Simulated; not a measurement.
# The cost of calculations on B2H4O

B2H4O (SMILES BBO) has 7 atoms, and is taken here as neutral and with spin multiplicity 1. A run at the CCSD(T)/def2-TZVPP level (149 basis functions) finished in 12 s, on 2 threads of an Arm Neoverse V2. Every run below took under a minute.

Neighbour distances: B–O 1.36 Å, B–B 1.67 Å, O–H 0.96 Å, B–H 1.20 to 1.21 Å. Single points, run with an electronic-structure code. Hardware for each run: 2 threads of an Arm Neoverse V2.

| Method | Basis | Energy (hartree) | Correlation energy (hartree) | HOMO–LUMO gap (eV) | Dipole (D) | Wall time | Notes |
| --- | --- | --- | --- | --- | --- | --- | --- |
| LDA | def2-TZVPP (149 functions) | −126.22270 | – | 3.51 | – | 0.60 s |  |
| BLYP-D4 | def2-TZVPP (149 functions) | −127.33717 | – | 3.85 | – | 1.2 s |  |
| B97M-V | def2-TZVPP (149 functions) | −127.37113 | – | 4.40 | – | 4.8 s |  |
| r²SCAN-D4 | def2-TZVPP (149 functions) | −127.29530 | – | 4.45 | 1.48 | 2.5 s | also forces |
| HSE06-D4 | def2-TZVPP (149 functions) | −127.20802 | – | 5.38 | – | 1.4 s |  |
| PBE0-D4 | def2-TZVPP (149 functions) | −127.21575 | – | 6.17 | – | 1.2 s |  |
| r²SCANh-D4 | def2-TZVPP (149 functions) | −127.29036 | – | 5.31 | – | 2.1 s |  |
| PBE-QIDH | def2-TZVPP (149 functions) | −127.19500 | – | – | – | 2.0 s | 3 frozen orbitals |
| MP2 | def2-QZVPP (291 functions) | −127.09485 | −0.47149 | – | – | 6.5 s | 3 frozen orbitals |
| RPA@PBE | def2-TZVPP (149 functions) | −127.34300 | −0.75604 | – | – | 2.1 s | 3 frozen orbitals |
| CCSD(T) | def2-TZVPP (149 functions) | −127.10238 | −0.48533 | – | – | 12 s | 3 frozen orbitals |

At the same numerical settings on the same kind of machine, PBE-QIDH/def2-TZVPP took about 1.7 times as long as BLYP-D4/def2-TZVPP, RPA@PBE/def2-TZVPP about 1.8 times and CCSD(T)/def2-TZVPP about 10 times. No ratio to BLYP-D4/def2-TZVPP is drawn for r²SCAN-D4/def2-TZVPP or MP2/def2-QZVPP, since the runs differ in settings.

The CCSD(T)/def2-TZVPP run was launched with `dft run in.yaml --threads 2 --pin off --events-out ev --progress --plain --max-ram 4352MiB`.

Each time is the wall time of a single run on a shared host, where other jobs can slow it. The times of the program are those of a development build of December 2026. Unless noted, its times include a search for a lower state from other starts. The results hold for the settings shown, and need not be converged.
